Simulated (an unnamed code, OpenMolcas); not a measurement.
What PBE and CCSD(T) cost for Si2NH6

Si2NH6 has 9 atoms, and is taken here with a charge of +1 and with spin multiplicity 1. A run at the CCSD(T)/def2-TZVPP level (199 basis functions) finished in the unnamed code, on 2 threads of an Arm Neoverse V1.

Neighbour distances: Si–Si 2.34 Å, Si–N 1.73 Å, Si–H 1.49 Å, N–H 1.01 Å. Single points, run with OpenMolcas 26.06. Settings: 6-311+G** (118 functions). Each run used 1 thread of an Intel Xeon 6975P-C (Granite Rapids).

Method   Energy (hartree)  Correlation energy (hartree)  HOMO–LUMO gap (eV)  Wall time  Notes
BLYP     −637.06479        –                             3.03                41 s
PBE      −636.71408        –                             3.01                38 s
TPSS     −637.14939        –                             3.28                52 s
r²SCAN   −636.99506        –                             3.34                50 s
HF       −635.56317        –                             11.09               15 s
B3LYP    −637.13373        –                             4.62                38 s
M06-2X   −637.00536        –                             7.00                47 s
PBE0     −636.76984        –                             5.00                38 s
B2PLYP   −636.77161        –                             –                   35 s       11 frozen orbitals
MP2      −635.94042        −0.37725                      –                   15 s       11 frozen orbitals
CCSD(T)  −636.00115        −0.43798                      –                   5.9 min    11 frozen orbitals; Cholesky decomposition

On like hardware and at like settings, PBE0 took about as long as PBE, B2PLYP about 0.90 times as long and MP2 about 0.40 times as long. A ratio under one can come from fewer iterations or a quieter host. No ratio to PBE is drawn for CCSD(T), since the runs differ in settings.

Another geometry was used too. Neighbour distances: Si–Si 2.36 Å, Si–N 1.65 Å, Si–H 1.48 Å, N–H 1.01 Å. Single points, run with the unnamed code. Settings: def2-TZVPP (199 functions). Each run used 2 threads of an Arm Neoverse V1.

Method     Energy (hartree)  Correlation energy (hartree)  Notes
PBE-D4     −636.76048        –
r²SCAN-D4  −637.04278        –
B3LYP-D4   −637.18814        –
CCSD(T)    −636.12586        −0.50129                      11 frozen orbitals

The CCSD(T)/def2-TZVPP run was launched with:
    dft run in.yaml --threads 2 --pin off --events-out ev --progress --plain --max-ram 4352MiB

Times are wall-clock times, each measured once on a host shared with other jobs, which makes it rough. The unnamed code was a development build of December 2026. Results belong to these settings; their convergence is not shown here.
